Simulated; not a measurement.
# Cd6S6 at 3 levels of theory: results, times and hardware

Cd6S6 has 12 atoms, and is taken here as neutral and with spin multiplicity 3, which need not be its ground state. A run at the PBE0-D4/def2-TZVP level (462 basis functions) finished in 22 s, on one NVIDIA H100 GPU and 2 threads of an AMD EPYC 7R13 (Zen 3). Every run below took under a minute.

Neighbour distances: Cd–Cd 3.45 to 3.48 Å, Cd–S 2.36 Å. Single points, run with an electronic-structure code. Settings: def2-TZVP (462 functions); unrestricted; no search from other starts; density fitting; core potential. Each run used one NVIDIA H100 GPU and 2 threads of an AMD EPYC 7R13 (Zen 3).
- PBE-D4 (started from an earlier run): 8.5 s; energy −3395.17906 hartree
- r²SCAN-D4 (started from an earlier run): 25 s; energy −3396.33799 hartree
- PBE0-D4: 22 s; energy −3395.27715 hartree

No ratio to PBE-D4 is drawn for r²SCAN-D4 or PBE0-D4, because of different settings or a start from an earlier run.

The PBE0-D4 run was launched with `dft run in.yaml --threads 2 --pin off --events-out ev --progress --plain --max-ram 32768MiB --backend cuda --devices 0, --max-vram 18GiB`.

Times are wall-clock times, each measured once on a shared host, where other jobs can slow it. Other jobs may have used the GPU too. The times of the program are those of a development build of December 2026. The results hold for the settings shown, and need not be converged.
